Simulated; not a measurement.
# PbS2: results and run times by method

The system is a crystal of composition PbS2. A run at the r²SCAN level (6 atoms, 6×6×6 k mesh) finished in 14 s, on 2 threads of an Arm Neoverse V1. Every run below took under five minutes.

Cell: 6 atoms, space group I4_1/amd, edges of 6.624 Å, angles of 129.6°, 129.6° and 74°, 28.01 Å³ per atom. Single points with forces and stress, run with an electronic-structure code. Settings: a 6×6×6 k mesh; no spin polarisation. Each one ran with 2 threads of an Arm Neoverse V1.

| Method | Basis | Gap (eV) | Pressure (GPa) | Largest force (eV/Å) | Wall time | Notes |
| --- | --- | --- | --- | --- | --- | --- |
| PBE | PAW, 420 eV | 0.54 | 1.7 | 0.197 | 6.5 s | also bands on a path |
| r²SCAN | PAW, 500 eV | 0.72 | 0.0 | 0.001 | 14 s |  |

No cost ratio is given, since the runs differ in settings.

Starting cell: 6 atoms, space group I4_1/amd, edges of 6.552 Å, angles of 129.7°, 129.7° and 73.9°, 27.07 Å³ per atom. Relaxation of cell and atoms, run with an electronic-structure code. Settings: plane waves to 500 eV with PAW; a 6×6×6 k mesh; no spin polarisation. r²SCAN+rVV10 took 65 s on 2 threads of an Arm Neoverse V2. Result: relaxed volume 26.98 Å³/atom, gap 0.64 eV.

The r²SCAN run was launched with `dft run input.yaml --threads 2 --pin off --max-ram 3686MiB --backend cpu --events-out ev --progress --plain --runs-dir out`.

Times are wall-clock times, each measured once on a host shared with other jobs, which makes it rough. The times of the program are those of a development build of December 2026. Gaps are read on the k mesh, which can miss the band edges. The results hold for the settings shown, and need not be converged.
